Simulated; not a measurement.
# BSiSbH4 at 2 levels of theory: results, times and hardware

BSiSbH4 (SMILES [SiH2+][BH-]=[SbH]) has 7 atoms, and is taken here as neutral and with spin multiplicity 1. A run at the r²SCAN-D4/def2-SVP level (78 basis functions) needed 1.9 s, on 1 thread of an Arm Neoverse V2. Every run below took under ten seconds.

Neighbour distances include: B–Sb 2.12 Å, B–Si 1.87 Å, Sb–H 1.74 Å, Si–H 1.48 Å. Single points, computed with an electronic-structure code. Each run used 1 thread of an Arm Neoverse V2.
- r²SCAN-D4 (def2-SVP, 78 functions; no search from other starts; core potential): 1.9 s; energy −556.85312 hartree
- HF (STO-3G, 45 functions): 0.36 s; energy −6563.54701 hartree

No ratio is drawn from the two times, since the runs differ in settings.

The r²SCAN-D4/def2-SVP run was launched with `dft run input.yaml --threads 1 --pin off --max-ram 2610MiB --events-out events.jsonl --progress --plain --runs-dir runs`.

Each time is the wall time of a single run on a shared host, where other jobs can slow it. The times of the program are those of a development build of December 2026. Unless noted, its times include a search for a lower state from other starts. Results belong to these settings; their convergence is not shown here.
